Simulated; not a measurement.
# C3H4AgBrN2: results and run times by method

C3H4AgBrN2 has 11 atoms, and is taken here as neutral and with spin multiplicity 1. A run at the RPA@PBE/def2-TZVP level (267 basis functions) took 16 s, on 4 threads of an Arm Neoverse V1, building on an earlier run. Every run below took under a minute.

Neighbour distances include: Ag–Br 2.42 Å, Ag–C 2.08 Å, C–N 1.35 to 1.38 Å, C–C 1.36 Å. Single points, run with an electronic-structure code. Settings: def2-TZVP (267 functions); no search from other starts; core potential; started from an earlier run. Hardware for each run: 4 threads of an Arm Neoverse V1.

| Method | Energy (hartree) | Correlation energy (hartree) | HOMO–LUMO gap (eV) | Dipole (D) | Wall time | Notes |
| --- | --- | --- | --- | --- | --- | --- |
| PBE-D4 | −2946.89836 | – | 3.34 | 11.62 | 6.0 s | also forces |
| revPBE-D4 | −2947.33869 | – | 3.37 | – | 4.9 s |  |
| B97M-V | −2947.04123 | – | 3.86 | – | 22 s |  |
| r²SCAN-D4 | −2947.44560 | – | 3.77 | – | 11 s |  |
| HF | −2943.50222 | – | 10.87 | – | 8.5 s |  |
| PBE0-D4 | −2946.97547 | – | 5.41 | – | 11 s |  |
| MP2 | −2945.14291 | −1.64065 | – | – | 9.0 s | 14 frozen orbitals |
| RPA@PBE | −2945.79973 | −2.38531 | – | – | 16 s | 14 frozen orbitals |

No ratio to PBE-D4 is drawn for the higher levels, since the runs differ in settings.

The RPA@PBE run was launched with `dft run in.yaml --threads 4 --pin off --events-out ev --progress --plain --max-ram 4787MiB`.

Times are wall-clock times, each measured once on a host shared with other jobs, which makes it rough. The times of the program are those of a development build of December 2026. Results belong to these settings; their convergence is not shown here.
